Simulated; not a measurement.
The cost of calculations on HfSi47O96

The system is a supercell of composition HfSi47O96 with a charge of +1 per cell. A run at the r²SCAN level (144 atoms, 1×1×1 k mesh) needed 86 s, on 8 threads of an Intel Xeon Platinum 8488C (Sapphire Rapids). Every run below took under ten minutes.

Cell: 144 atoms, edges of 11.362, 14.372 and 14.189 Å, angles of 90°, 90° and 108.4°, 15.27 Å³ per atom. Single points with forces, run with an electronic-structure code. Settings: spin-polarised; total moment held. Each one ran with 8 threads of an Intel Xeon Platinum 8488C (Sapphire Rapids).

Method  Basis                         k mesh         Gap (eV)  Largest force (eV/Å)  Net moment (μB)  Wall time  Notes
PBE     PAW (an earlier set), 420 eV  2×2×2 shifted  none      0.027                 1.00             7.1 min    started from an earlier run; also populations, field gradients and analysis of states
r²SCAN  PAW (an earlier set), 500 eV  1×1×1          0.05      0.328                 1.00             86 s

No ratio is drawn from the two times, since the runs differ in settings.

The r²SCAN run was launched with:
    dft run input.yaml --threads 8 --pin off --max-ram 19783MiB --backend cpu --events-out ev --progress --plain --runs-dir out

Each time is the wall time of a single run on a host shared with other jobs, which makes it rough. The times of the program are those of a development build of December 2026. With spin, its times can include a search for a lower state. Gaps lie between the cell's highest filled and lowest empty level on the k mesh. Results belong to these settings; their convergence is not shown here.
